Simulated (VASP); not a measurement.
# How long does r²SCAN take for ZrSn2?

The system is a crystal of composition ZrSn2. A relaxation of cell and atoms at the r²SCAN level (6 atoms, 8×8×8 k mesh) finished in 69 min in VASP, with 2 MPI ranks on an Intel Xeon 6975P-C (Granite Rapids).

Starting cell: 6 atoms, space group Fddd, edges of 6.932, 5.731 and 5.610 Å, angles of 75.3°, 53.1° and 51.5°, 22.83 Å³ per atom. Relaxations of cell and atoms, run with VASP 6.6.1. Settings: no spin polarisation.

| Method | Basis | k mesh | Relaxed volume (Å³/atom) | Gap (eV) | Wall time | Hardware |
| --- | --- | --- | --- | --- | --- | --- |
| PBE | PAW (Sn, Zr_sv), 300 eV | 4×4×4 | 23.07 | none | 1.7 min | 2 MPI ranks, AMD EPYC 7R43 (Zen 3) |
| PBEsol | PAW (Sn_d, Zr_sv), 600 eV | 8×8×8 | 22.17 | none | 26 min | 2 MPI ranks, Intel Xeon Platinum 8488C (Sapphire Rapids) |
| r²SCAN | PAW (Sn_d, Zr_sv), 600 eV | 8×8×8 | 22.80 | none | 69 min | 2 MPI ranks, Intel Xeon 6975P-C (Granite Rapids) |

No ratio to PBE is drawn for r²SCAN, since the runs differ in hardware and settings. The cell relaxes to 22.80 Å³ per atom with r²SCAN, against 22.17 with PBEsol.

The r²SCAN run was launched with `mpirun -np 2 vasp_std > vasp.out`.

Times are wall-clock times, each measured once on a shared host, where other jobs can slow it. Results belong to these settings; their convergence is not shown here.
